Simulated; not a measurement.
# The cost of calculations on In32O47Cl

The system is a supercell of composition In32O47Cl with a charge of −1 per cell. A run at the HSE06 level (80 atoms, 1×1×1 k mesh) finished in 2.6 min, on 8 threads of an Arm Neoverse V1, building on an earlier run. Every run below took under five minutes.

Cell: 80 atoms, edges of 10.289 Å, angles of 90°, 13.61 Å³ per atom. Single points with forces, run with an electronic-structure code. Settings: no spin polarisation. Hardware for each run: 8 threads of an Arm Neoverse V1.
- PBE (plane waves to 420 eV with PAW (an earlier set); 2×2×2 shifted mesh; started from an earlier run; also populations and analysis of states): 1.7 min; gap 1.36 eV, largest force 0.068 eV/Å
- r²SCAN (plane waves to 500 eV with PAW (an earlier set); 1×1×1 mesh): 20 s; gap 2.88 eV, largest force 0.188 eV/Å
- HSE06 (plane waves to 420 eV with PAW (an earlier set); 1×1×1 mesh; started from an earlier run; also populations and analysis of states): 2.6 min; gap 3.10 eV, largest force 0.311 eV/Å

No ratio to PBE is drawn for r²SCAN or HSE06, since the runs differ in settings. At one k point in this cell, the results of HSE06 may be off.

The HSE06 run was launched with `dft run input.yaml --threads 8 --pin off --max-ram 19783MiB --backend cpu --events-out ev --progress --plain --runs-dir out`.

Each time is the wall time of a single run on a host shared with other jobs, which makes it rough. The times of the program are those of a development build of December 2026. Gaps lie between the cell's highest filled and lowest empty level on the k mesh. Results belong to these settings; their convergence is not shown here.
